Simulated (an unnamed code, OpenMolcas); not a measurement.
# C3H6S: BPBE and B3LYP

C3H6S (SMILES CC1CS1) has 10 atoms, and is taken here as neutral and with spin multiplicity 3, which need not be its ground state. A run at the B3LYP-D4/def2-TZVP level (166 basis functions) took 2.2 s in the unnamed code, on 4 threads of an Intel Xeon 6975P-C (Granite Rapids).

Neighbour distances: C–S 1.83 Å, C–C 1.48 to 1.51 Å, C–H 1.08 to 1.09 Å. Single point with forces, run with the unnamed code. Settings: def2-TZVP (166 functions); unrestricted. B3LYP-D4 took 2.2 s on 4 threads of an Intel Xeon 6975P-C (Granite Rapids). Result: energy −516.02730 hartree, dipole 1.09 D.

Another geometry was used too. Neighbour distances: C–S 1.80 to 1.81 Å, C–C 1.48 to 1.50 Å, C–H 1.08 to 1.09 Å. Single point with forces, computed with OpenMolcas 26.06. Settings: cc-pVTZ (208 functions); unrestricted; RICD fitting; BPBE. Result: energy −515.88850 hartree, dipole 1.16 D.

The B3LYP-D4/def2-TZVP run was launched with `dft run input.yaml --threads 4 --pin off --max-ram 11264MiB --backend cpu --events-out ev --progress --plain --runs-dir out`.

Each time is the wall time of a single run on a shared host, where other jobs can slow it. The unnamed code was a development build of December 2026, and later builds may differ in speed. Unless noted, its times include a search for a lower state from other starts. Results belong to these settings; their convergence is not shown here.
